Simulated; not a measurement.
# Timings for SiNH4Br: PBE, CCSD(T) and more

SiNH4Br has 7 atoms, and is taken here as neutral and with spin multiplicity 1. A run at the CCSD(T)/def2-TZVPP level (177 basis functions) took 4.5 s, on 8 threads of an Intel Xeon 6975P-C (Granite Rapids). Every run below took under ten seconds.

Neighbour distances: Si–Br 2.24 Å, Si–N 1.70 Å, Si–H 1.48 Å, N–H 1.01 Å. The geometry need not be a minimum. Single points, computed with an electronic-structure code. Each run used 8 threads of an Intel Xeon 6975P-C (Granite Rapids).

| Method | Basis | Energy (hartree) | Correlation energy (hartree) | HOMO–LUMO gap (eV) | Wall time | Notes |
| --- | --- | --- | --- | --- | --- | --- |
| BLYP-D4 | def2-TZVPP (177 functions) | −2920.92643 | – | – | 0.35 s |  |
| PBE-D4 | def2-TZVPP (177 functions) | −2920.31251 | – | – | 0.35 s |  |
| B97M-V | def2-TZVPP (177 functions) | −2920.37142 | – | – | 1.1 s |  |
| r²SCAN-D4 | def2-TZVPP (177 functions) | −2920.84723 | – | – | 0.65 s |  |
| B3LYP-D4 | def2-TZVPP (177 functions) | −2920.98043 | – | – | 0.55 s |  |
| PBE0-D4 | def2-TZVPP (177 functions) | −2920.43729 | – | 8.19 | 0.50 s |  |
| ωB97M-V | def2-TZVPP (177 functions) | −2920.72676 | – | – | 1.2 s |  |
| B2PLYP | def2-TZVPP (177 functions) | −2920.37051 | – | – | 0.90 s | 15 frozen orbitals |
| MP2 | def2-QZVPP (336 functions) | −2919.26993 | −0.95980 | – | 2.8 s | 15 frozen orbitals |
| RPA@PBE | def2-TZVPP (177 functions) | −2919.19828 | −0.99155 | – | 0.75 s | 15 frozen orbitals |
| CCSD(T) | def2-TZVPP (177 functions) | −2918.91465 | −0.66617 | – | 4.5 s | 15 frozen orbitals |

On like hardware and at like settings, ωB97M-V/def2-TZVPP took about 1.1 times as long as B97M-V/def2-TZVPP, and CCSD(T)/def2-TZVPP about 4.1 times. No ratio to B97M-V/def2-TZVPP is drawn for the other higher levels, because of different settings or a very short run.

The CCSD(T)/def2-TZVPP run was launched with `dft run in.yaml --threads 8 --pin off --events-out ev --progress --plain --max-ram 19148MiB`.

Each time is the wall time of a single run on a host shared with other jobs, which makes it rough. The program was a development build of December 2026, and later builds may differ in speed. Unless noted, its times include a search for a lower state from other starts. Results belong to these settings; their convergence is not shown here.
